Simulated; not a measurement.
The cost of calculations on Li63CdO32

The system is a supercell of composition Li63CdO32. A run at the HSE06 level (96 atoms, 1×1×1 shifted k mesh) took 22 s, on one NVIDIA GB200 GPU and 8 threads of an Arm Neoverse V2. Every run below took under a minute.

Cell: 96 atoms, edges of 9.160 Å, angles of 90°, 8.01 Å³ per atom. Single points with forces, populations and analysis of states, run with an electronic-structure code. Settings: a 1×1×1 shifted k mesh; spin-polarised; symmetry off. Each run used one NVIDIA GB200 GPU and 8 threads of an Arm Neoverse V2.

Method  Basis        Gap (eV)  Largest force (eV/Å)  Net moment (μB)  Wall time
r²SCAN  PAW, 500 eV  0.76      0.106                 1.00             4.9 s
HSE06   PAW, 420 eV  1.38      0.059                 1.00             22 s

No ratio is drawn from the two times, since the runs differ in settings.

The HSE06 run was launched with:
    dft run in.yaml --threads 8 --pin off --max-ram 118750MiB --runs-dir r --events-out ev --progress --plain --backend cuda --devices 0, --max-vram 170GiB

Times are wall-clock times, each measured once on a host shared with other jobs, which makes it rough. Other jobs may have used the GPU too. The times of the program are those of a development build of December 2026. With spin, its times can include a search for a lower state. Gaps lie between the cell's highest filled and lowest empty level on the k mesh. Results belong to these settings; their convergence is not shown here.
